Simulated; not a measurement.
# The cost of calculations on Li4

Li4 has 4 atoms, and is taken here with a charge of −1 and with spin multiplicity 2. A run at the PBE0/def2-TZVPD level (68 basis functions) took 0.95 s, on 4 threads of an Intel Xeon 6975P-C (Granite Rapids), building on an earlier run.

Neighbour distances: Li–Li 2.96 to 3.00 Å. Single points, run with an electronic-structure code. Settings: def2-TZVPD (68 functions); unrestricted; no search from other starts; started from an earlier run. Hardware for each run: 4 threads of an Intel Xeon 6975P-C (Granite Rapids).

| Method | Energy (hartree) | Wall time | Notes |
| --- | --- | --- | --- |
| BLYP | −30.02684 | 0.85 s |  |
| PBE | −29.96510 | 1.0 s | also forces |
| r²SCAN | −30.03695 | 1.4 s |  |
| PBE0 | −29.98105 | 0.95 s |  |
| ωB97X-V | −30.01049 | 3.4 s |  |

No ratio to PBE is drawn for r²SCAN, PBE0 or ωB97X-V, since the runs differ in settings. The highest filled level lies above zero in at least one run, where the extra charge is then held only by the finite basis. ⟨S²⟩ of the unrestricted determinant reaches 1.85, against 0.75 for a pure spin state.

The PBE0 run was launched with `dft run in.yaml --threads 4 --pin off --events-out ev --progress --plain --max-ram 3916MiB`.

Each time is the wall time of a single run on a host shared with other jobs, which makes it rough. The times of the program are those of a development build of December 2026. The results hold for the settings shown, and need not be converged.
